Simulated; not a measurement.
# C11H21N at 5 levels of theory: results, times and hardware

C11H21N (SMILES [C-]#[N+]CCCCCCCCCC) has 33 atoms, and is taken here as neutral and with spin multiplicity 1. A run at the MP2/def2-SVP level (273 basis functions) finished in 9.0 s, on 4 threads of an Arm Neoverse V2, building on an earlier run. Every run below took under a minute.

Neighbour distances: C–N 1.19 to 1.42 Å, C–C 1.53 to 1.54 Å, C–H 1.11 Å. Single points, computed with an electronic-structure code. Settings: no search from other starts. Each one ran with 4 threads of an Arm Neoverse V2.
- PBE-D4 (def2-SVP, 273 functions; started from an earlier run): 4.4 s; energy −485.53083 hartree, HOMO–LUMO gap 6.44 eV
- r²SCAN-D4 (def2-TZVP, 498 functions; started from an earlier run): 17 s; energy −486.40311 hartree, HOMO–LUMO gap 7.25 eV
- HF (STO-3G, 81 functions): 0.60 s; energy −477.44273 hartree, HOMO–LUMO gap 20.11 eV
- PBE0-D4 (def2-SVP, 273 functions; started from an earlier run): 9.0 s; energy −485.61470 hartree, HOMO–LUMO gap 9.24 eV
- MP2 (def2-SVP, 273 functions; 12 frozen orbitals; started from an earlier run): 9.0 s; energy −484.55812 hartree, correlation energy −1.70628 hartree

No ratio to PBE-D4/def2-SVP is drawn for r²SCAN-D4/def2-TZVP, PBE0-D4/def2-SVP or MP2/def2-SVP, because of different settings or a start from an earlier run.

The MP2/def2-SVP run was launched with `dft run in.yaml --threads 4 --pin off --events-out ev --progress --plain --max-ram 6963MiB`.

Each time is the wall time of a single run on a host shared with other jobs, which makes it rough. The times of the program are those of a development build of December 2026. The results hold for the settings shown, and need not be converged.
